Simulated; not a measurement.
# Timings for C4H10AlCl: HF and r²SCAN

C4H10AlCl (SMILES CCC[CH2][AlH][Cl]) has 16 atoms, and is taken here as neutral and with spin multiplicity 1. A run at the r²SCAN-D4/def2-SVP level (142 basis functions) took 2.1 s, on 2 threads of an Intel Xeon Platinum 8488C (Sapphire Rapids). Every run below took under ten seconds.

Neighbour distances include: Al–Cl 2.03 Å, Al–C 2.00 Å, C–C 1.52 to 1.54 Å, Al–H 1.54 Å. Single points, computed with an electronic-structure code. Hardware for each run: 2 threads of an Intel Xeon Platinum 8488C (Sapphire Rapids).

| Method | Basis | Energy (hartree) | Wall time | Notes |
| --- | --- | --- | --- | --- |
| r²SCAN-D4 | def2-SVP (142 functions) | −860.64778 | 2.1 s | no search from other starts |
| HF | STO-3G (48 functions) | −849.16349 | 0.28 s |  |

No cost ratio is given, since the runs differ in settings.

The r²SCAN-D4/def2-SVP run was launched with `dft run input.yaml --threads 2 --pin off --max-ram 4350MiB --events-out events.jsonl --progress --plain --runs-dir runs`.

Each time is the wall time of a single run on a shared host, where other jobs can slow it. The times of the program are those of a development build of December 2026. Unless noted, its times include a search for a lower state from other starts. Results belong to these settings; their convergence is not shown here.
